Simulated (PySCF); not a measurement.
# What RPA@PBE and G₀W₀@PBE0 cost for C3H4S

The system is C3H4S in a periodic box. A run at the G₀W₀@PBE0 level (8 atoms, 1×1×1 k mesh) finished in 47 s in PySCF, on 2 threads of an Intel Xeon at 2.5 GHz (Skylake/Cascade Lake), building on an earlier run. Every run below took under a minute.

Cell: 8 atoms, edges of 13.000, 13.000 and 11.000 Å, angles of 90°. Single points, run with PySCF 2.14.0. Settings: Gaussian basis def2-svp (all-electron); a 1×1×1 k mesh; no spin polarisation; integrals read from an earlier run. Each run used 2 threads of an Intel Xeon at 2.5 GHz (Skylake/Cascade Lake).

| Method | Gap (eV) | Correlation energy (eV/atom) | Wall time | Notes |
| --- | --- | --- | --- | --- |
| RPA@PBE | – | −2.905 | 55 s | 8 frozen bands; time includes a second solve with a finite-size correction |
| G₀W₀@PBE0 | 8.32 | – | 47 s | 8 frozen bands |

No ratio is drawn from the two times, because of a start from an earlier run. The 8.32 eV of G₀W₀@PBE0 is a quasiparticle gap; its starting point has 4.30 eV.

The G₀W₀@PBE0 run was launched with `OMP_NUM_THREADS=2 python -u run.py > log`.

Each time is the wall time of a single run on a host shared with other jobs, which makes it rough. Gaps lie between the cell's highest filled and lowest empty level on the k mesh. The results hold for the settings shown, and need not be converged.
